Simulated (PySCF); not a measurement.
What PBE and CCSD(T) cost for TaHBr4

TaHBr4 has 6 atoms, and is taken here as neutral and with spin multiplicity 1. A run at the CCSD(T)/def2-SVP level (165 basis functions) finished in 8.7 min in PySCF, on 2 threads of an Intel Xeon Platinum 8259CL (Cascade Lake).

Neighbour distances: Ta–Br 2.42 to 2.45 Å, Ta–H 1.73 Å. Single points, computed with PySCF 2.14.0. Settings: density fitting; core potential. Each one ran with 2 threads of an Intel Xeon Platinum 8259CL (Cascade Lake).

Method     Basis                       Energy (hartree)  Correlation energy (hartree)  HOMO–LUMO gap (eV)  Dipole (D)  Wall time  Notes
PBE-D4     def2-TZVPP (262 functions)  −10352.98316      –                             2.79                0.63        71 s
SVWN5      def2-TZVPP (262 functions)  −10340.21507      –                             2.71                0.60        56 s
r²SCAN-D4  def2-TZVPP (262 functions)  −10354.46607      –                             3.16                0.60        86 s
B3LYP-D4   def2-TZVPP (262 functions)  −10354.62697      –                             4.27                0.59        44 s
PBE0-D4    def2-TZVPP (262 functions)  −10353.28961      –                             4.66                0.56        45 s
ωB97M-V    def2-TZVPP (262 functions)  −10353.81504      –                             8.71                0.54        2.1 min
PBE-QIDH   def2-TZVPP (262 functions)  −10351.78268      –                             –                   –           39 s       57 frozen orbitals
MP2        def2-TZVPP (262 functions)  −10347.90387      −1.03542                      –                   –           17 s       57 frozen orbitals
CCSD(T)    def2-SVP (165 functions)    −10346.39600      −0.82139                      –                   –           8.7 min    57 frozen orbitals

At the same numerical settings on the same kind of machine, ωB97M-V/def2-TZVPP took about 2.3 times as long as SVWN5/def2-TZVPP, PBE-QIDH/def2-TZVPP about 0.70 times and MP2/def2-TZVPP about 0.31 times. A ratio under one can come from fewer iterations or a quieter host. No ratio to SVWN5/def2-TZVPP is drawn for the other higher levels, because of different settings or possibly different loads on the hosts.

The CCSD(T)/def2-SVP run was launched with:
    python input.py

Each time is the wall time of a single run on a host shared with other jobs, which makes it rough. Results belong to these settings; their convergence is not shown here.
